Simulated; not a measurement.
# Timings for Br2F2: PBE and PBE0

Br2F2 has 4 atoms, and is taken here as neutral and with spin multiplicity 1. A geometry optimisation at the PBE0-D4/def2-SVPD level (128 basis functions) finished in 3.2 min, on 1 thread of an Arm Neoverse V1.

Neighbour distances at the start: Br–Br 2.32 Å. No bond of normal length joins F, F and Br2, which come within 1.61 Å. Geometry optimisations, computed with an electronic-structure code. Settings: def2-SVPD (128 functions). Each one ran with 1 thread of an Arm Neoverse V1.

| Method | Energy (hartree) | Dipole (D) | Wall time |
| --- | --- | --- | --- |
| PBE-D4 | −5346.11270 | 4.48 | 34 s |
| PBE0-D4 | −5346.25707 | 0.30 | 3.2 min |

No cost ratio is given, because of possibly different numbers of steps.

The PBE0-D4 run was launched with `dft run input.yaml --threads 1 --pin off --max-ram 2560MiB --backend cpu --events-out ev --progress --plain --runs-dir out`.

Each time is the wall time of a single run on a host shared with other jobs, which makes it rough. The times of the program are those of a development build of December 2026. Unless noted, its times include a search for a lower state from other starts. The results hold for the settings shown, and need not be converged.
